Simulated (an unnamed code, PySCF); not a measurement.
Timings for AlAsH6: PBE, CCSD(T) and more

AlAsH6 (SMILES [AlH3-][AsH3+]) has 8 atoms, and is taken here as neutral and with spin multiplicity 1. A run at the CCSD(T)/cc-pVDZ level (75 basis functions) finished in 7.5 s in the unnamed code, on 1 thread of an Intel Xeon Platinum 8488C (Sapphire Rapids).

Neighbour distances: Al–As 2.65 Å, As–H 1.51 Å, Al–H 1.60 Å. Single points, computed with the unnamed code. Settings: cc-pVDZ (75 functions). Each run used 1 thread of an Intel Xeon Platinum 8488C (Sapphire Rapids).

Method   Energy (hartree)  Correlation energy (hartree)  HOMO–LUMO gap (eV)  Wall time  Notes
PBE      −2481.33995       –                             5.49                4.2 s
SVWN5    −2477.43015       –                             5.31                3.0 s
r²SCAN   −2481.79175       –                             6.01                7.5 s
HF       −2479.54165       –                             13.60               2.4 s
HSE06    −2481.43636       –                             6.79                12 s
PBE0     −2481.44179       –                             7.57                6.3 s
ωB97M-V  −2481.66421       –                             11.43               62 s
B2PLYP   −2481.28431       –                             –                   7.8 s      14 frozen orbitals
MP2      −2479.76800       −0.22635                      –                   2.6 s      14 frozen orbitals
RPA@PBE  −2479.97822       −0.46695                      –                   6.6 s      14 frozen orbitals
CCSD(T)  −2479.82327       −0.28162                      –                   7.5 s      14 frozen orbitals

With matching settings and hardware, B2PLYP took about 1.9 times as long as PBE, MP2 about 0.63 times and RPA@PBE about 1.6 times. A ratio under one can come from fewer iterations or a quieter host. No ratio to PBE is drawn for HSE06, ωB97M-V or CCSD(T), because of different settings or possibly different loads on the hosts. MP2 gives 80 % of the correlation energy of CCSD(T).

Another geometry was used too. Neighbour distances: Al–As 2.62 Å, As–H 1.51 Å, Al–H 1.60 Å. Single points, run with PySCF 2.14.0. Settings: def2-TZVPP (174 functions); density fitting. Hardware for each run: 2 threads of an AMD EPYC 7571.

Method     Energy (hartree)  HOMO–LUMO gap (eV)  Dipole (D)  Notes
PBE-D4     −2481.39471       5.50                3.74
r²SCAN-D4  −2481.84211       6.09                3.88
ωB97M-V    −2481.71239       11.35               3.82
PBE-QIDH   −2481.03041       –                   –           19 frozen orbitals

The CCSD(T)/cc-pVDZ run was launched with:
    dft run molecule.yaml --threads 1 --pin off --max-ram 2610MiB --events-out events.jsonl --progress --plain --runs-dir runs

Times are wall-clock times, each measured once on a shared host, where other jobs can slow it. The unnamed code was a development build of December 2026, and later builds may differ in speed. Unless noted, its times include a search for a lower state from other starts. The results hold for the settings shown, and need not be converged.
